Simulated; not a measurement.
# How long does CCSD(T) take for C2HF3Ge?

C2HF3Ge has 7 atoms, and is taken here as neutral and with spin multiplicity 1. A run at the CCSD(T)/def2-SVP level (107 basis functions) needed 19 s, on 2 threads of an Arm Neoverse V2.

Neighbour distances include: Ge–F 1.76 Å, Ge–C 1.96 Å, C–F 1.31 Å, C–C 1.33 Å. Single points, computed with an electronic-structure code. Each run used 2 threads of an Arm Neoverse V2.
- MP2 (def2-TZVPP, 217 functions; 14 frozen orbitals): 6.6 s; energy −2451.44054 hartree, correlation energy −1.27629 hartree
- CCSD(T) (def2-SVP, 107 functions; 14 frozen orbitals): 19 s; energy −2450.48317 hartree, correlation energy −1.05281 hartree

No cost ratio is given, since the runs differ in settings.

Another geometry was used too. Neighbour distances include: Ge–F 1.81 Å, Ge–C 2.04 Å, C–F 1.33 to 1.35 Å, C–C 1.31 Å. Single point, computed with an electronic-structure code. Settings: def2-SVP (107 functions); no search from other starts. r²SCAN-D4 took 2.2 s on 2 threads of an Arm Neoverse V2. Result: energy −2452.60985 hartree, HOMO–LUMO gap 3.32 eV.

The CCSD(T)/def2-SVP run was launched with `dft run input.yaml --threads 2 --pin off --max-ram 5220MiB --events-out events.jsonl --progress --plain --runs-dir runs`.

Times are wall-clock times, each measured once on a host shared with other jobs, which makes it rough. The times of the program are those of a development build of December 2026. Unless noted, its times include a search for a lower state from other starts. Results belong to these settings; their convergence is not shown here.
